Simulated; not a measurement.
# The cost of calculations on Ga5As4

Ga5As4 has 9 atoms, and is taken here with a charge of +1 and with spin multiplicity 1. A run at the PBE0-D4/def2-TZVP level (432 basis functions) needed 29 s, on 6 threads of an Intel Xeon 6975P-C (Granite Rapids), building on an earlier run. Every run below took under a minute.

Neighbour distances: As–As 2.52 to 2.54 Å, Ga–As 2.63 to 2.92 Å. Single points, computed with an electronic-structure code. Settings: no search from other starts. Hardware for each run: 6 threads of an Intel Xeon 6975P-C (Granite Rapids).
- PBE-D4 (def2-TZVP, 432 functions; started from an earlier run): 6.5 s; energy −18565.08356 hartree, HOMO–LUMO gap 1.62 eV
- r²SCAN-D4 (def2-TZVP, 432 functions; started from an earlier run; also forces): 14 s; energy −18567.71176 hartree, HOMO–LUMO gap 1.84 eV
- HF (6-31G, 243 functions): 7.0 s; energy −18549.94851 hartree, HOMO–LUMO gap 6.86 eV
- B3LYP-D4 (6-31G, 243 functions): 7.5 s; energy −18565.06887 hartree, HOMO–LUMO gap 2.57 eV
- PBE0-D4 (def2-TZVP, 432 functions; started from an earlier run): 29 s; energy −18565.49123 hartree, HOMO–LUMO gap 2.91 eV

With matching settings and hardware, B3LYP-D4/6-31G took about 1.1 times as long as HF/6-31G. No ratio to HF/6-31G is drawn for PBE0-D4/def2-TZVP, since the runs differ in settings.

The PBE0-D4/def2-TZVP run was launched with `dft run in.yaml --threads 6 --pin off --events-out ev --progress --plain --max-ram 7833MiB`.

Times are wall-clock times, each measured once on a shared host, where other jobs can slow it. The times of the program are those of a development build of December 2026. Results belong to these settings; their convergence is not shown here.
